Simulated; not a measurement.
# C3H9AlClF: results and run times by method

C3H9AlClF has 15 atoms, and is taken here as neutral and with spin multiplicity 1. A geometry optimisation at the B3LYP-D4/def2-SVP level (137 basis functions) finished in 15 s, on 4 threads of an Arm Neoverse V2. Every run below took under a minute.

Neighbour distances at the start include: Al–F 1.69 Å, Al–C 1.95 to 1.96 Å, C–C 1.54 Å, Cl–H 1.34 Å. No bond of normal length joins C3H8AlF and HCl, which come within 2.12 Å. Geometry optimisation, computed with an electronic-structure code. Settings: def2-SVP (137 functions). B3LYP-D4 took 15 s on 4 threads of an Arm Neoverse V2. Result: energy −921.97879 hartree, dipole 0.76 D.

Neighbour distances at the start include: Al–F 1.69 Å, Al–C 1.94 to 1.95 Å, C–C 1.53 Å, Cl–H 1.34 Å. No bond of normal length joins C3H8AlF and HCl, which come within 2.11 Å. Geometry optimisation, run with an electronic-structure code. Settings: def2-SVP (137 functions). PBE0 took 39 s on 4 threads of an AMD EPYC 7B13 (Zen 3). Result: energy −921.41278 hartree, dipole 0.64 D.

The B3LYP-D4 run was launched with `dft run input.yaml --threads 4 --pin off --max-ram 5120MiB --backend cpu --events-out ev --progress --plain --runs-dir out`.

Each time is the wall time of a single run on a shared host, where other jobs can slow it. The times of the program are those of a development build of December 2026. Unless noted, its times include a search for a lower state from other starts. Results belong to these settings; their convergence is not shown here.
